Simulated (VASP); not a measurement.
# The cost of calculations on BePF

The system is a crystal of composition BePF. A run at the HSE06 level (6 atoms, 3×3×2 k mesh) took 3.4 min in VASP, with 1 MPI rank on an Intel Xeon. Every run below took under five minutes.

Cell: 6 atoms, space group P4/nmm, edges of 3.610, 3.610 and 6.021 Å, angles of 90°, 13.08 Å³ per atom. Single points with forces and stress, run with VASP 6.6.1. Settings: no spin polarisation. Each one ran with 1 MPI rank on an Intel Xeon.
- PBE (plane waves to 600 eV with PAW (Be, F, P); 9×9×6 mesh): 92 s; no gap, pressure −2.7 GPa, largest force 0.739 eV/Å
- HSE06 (plane waves to 520 eV with PAW (Be, F, P); 3×3×2 mesh; also fields on a grid): 3.4 min; no gap, pressure −4.6 GPa, largest force 0.604 eV/Å

No cost ratio is given, since the runs differ in settings. The forces show that the atoms are well away from equilibrium. The time of HSE06 includes a first step with PBE, which took 7.6 s.

Each step of the HSE06 run was launched with `mpirun -np 1 vasp_std > vasp.out`.

Each time is the wall time of a single run on a host shared with other jobs, which makes it rough. The 3×3×2 mesh is coarse, and a denser one would cost more. The results hold for the settings shown, and need not be converged.
